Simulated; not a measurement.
C9H24AlAs at 2 levels of theory: results, times and hardware

C9H24AlAs has 35 atoms, and is taken here with a charge of −1 and with spin multiplicity 2. A run at the PBE0-D4/def2-SVP level (296 basis functions) took 91 s, on 4 threads of an Arm Neoverse V1. Every run below took under five minutes.

Neighbour distances include: Al–As 2.62 Å, C–As 1.96 Å, Al–C 2.01 Å, C–C 1.54 Å. Single points, run with an electronic-structure code. Settings: def2-SVP (296 functions); unrestricted; no search from other starts. Each one ran with 4 threads of an Arm Neoverse V1.

Method   Energy (hartree)  Wall time  Notes
PBE-D4   −2834.08973       42 s       started from an earlier run
PBE0-D4  −2834.25709       91 s

No cost ratio is given, since the runs differ in settings. The highest filled level lies above zero in at least one run, where the extra charge is then held only by the finite basis.

The PBE0-D4 run was launched with:
    dft run in.yaml --threads 4 --pin off --events-out ev --progress --plain --max-ram 6963MiB

Each time is the wall time of a single run on a host shared with other jobs, which makes it rough. The program was a development build of December 2026, and later builds may differ in speed. The results hold for the settings shown, and need not be converged.
